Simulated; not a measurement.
# Si46C48Sb: results and run times by method

The system is a supercell of composition Si46C48Sb with a charge of +1 per cell. A run at the HSE06 level (95 atoms, 1×1×1 shifted k mesh) took 32 s, on one NVIDIA H100 GPU and 4 threads of an AMD EPYC 7R13 (Zen 3). Every run below took under five minutes.

Cell: 95 atoms, edges of 9.234, 10.663 and 10.076 Å, angles of 90°, 10.44 Å³ per atom. Single point with forces, populations and analysis of states, run with an electronic-structure code. Settings: plane waves to 420 eV with PAW; a 1×1×1 shifted k mesh; no spin polarisation; symmetry off. HSE06 took 32 s on one NVIDIA H100 GPU and 4 threads of an AMD EPYC 7R13 (Zen 3). Result: largest force 0.312 eV/Å.

At one k point in this cell, the results of HSE06 may be off.

Starting cell: 95 atoms, edges of 9.234, 10.663 and 10.076 Å, angles of 90°, 10.44 Å³ per atom. Its atoms' positions may differ from those above. Relaxation of the atoms, run with an electronic-structure code. Further output: populations. Settings: plane waves to 420 eV with PAW; a 1×1×1 shifted k mesh; no spin polarisation; symmetry off. PBEsol took 62 s on 7 threads of an Arm Neoverse V2. Result: gap 0.09 eV.

The HSE06 run was launched with `dft run in.yaml --threads 4 --pin off --max-ram 42750MiB --runs-dir r --events-out ev --progress --plain --backend cuda --devices 0, --max-vram 37GiB`.

Each time is the wall time of a single run on a host shared with other jobs, which makes it rough. Other jobs may have used the GPU too. The program was a development build of December 2026, and later builds may differ in speed. Gaps lie between the cell's highest filled and lowest empty level on the k mesh. Results belong to these settings; their convergence is not shown here.
